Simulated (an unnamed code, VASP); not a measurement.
# The cost of calculations on ZrSb4S3

The system is a crystal of composition ZrSb4S3. A run at the r²SCAN level (8 atoms, 8×8×4 k mesh) needed 3.5 min in the unnamed code, on 1 thread of an Arm Neoverse V1.

Starting cell: 8 atoms, space group Pm, edges of 4.147, 3.947 and 13.131 Å, angles of 90°, 95.3° and 90°, 26.75 Å³ per atom. Relaxation of cell and atoms, computed with VASP 6.6.1. Settings: plane waves to 500 eV with PAW (S, Sb, Zr_sv); a 4×4×2 k mesh; no spin polarisation; PBE with 1 MPI rank on an AMD EPYC (Zen 5). Result: relaxed volume 26.74 Å³/atom, no gap.

Another cell: 8 atoms, space group Pm, edges of 4.179, 3.909 and 13.166 Å, angles of 90°, 97.3° and 90°, 26.67 Å³ per atom. Single point with forces and stress, run with the unnamed code. Settings: plane waves to 500 eV with PAW; an 8×8×4 k mesh; no spin polarisation. r²SCAN took 3.5 min on 1 thread of an Arm Neoverse V1. Result: no gap, pressure −0.9 GPa, largest force 0.271 eV/Å.

The r²SCAN run was launched with `dft run input.yaml --threads 1 --pin off --max-ram 2560MiB --backend cpu --events-out ev --progress --plain --runs-dir out`.

Times are wall-clock times, each measured once on a host shared with other jobs, which makes it rough. The times of the unnamed code are those of a development build of December 2026. Results belong to these settings; their convergence is not shown here.
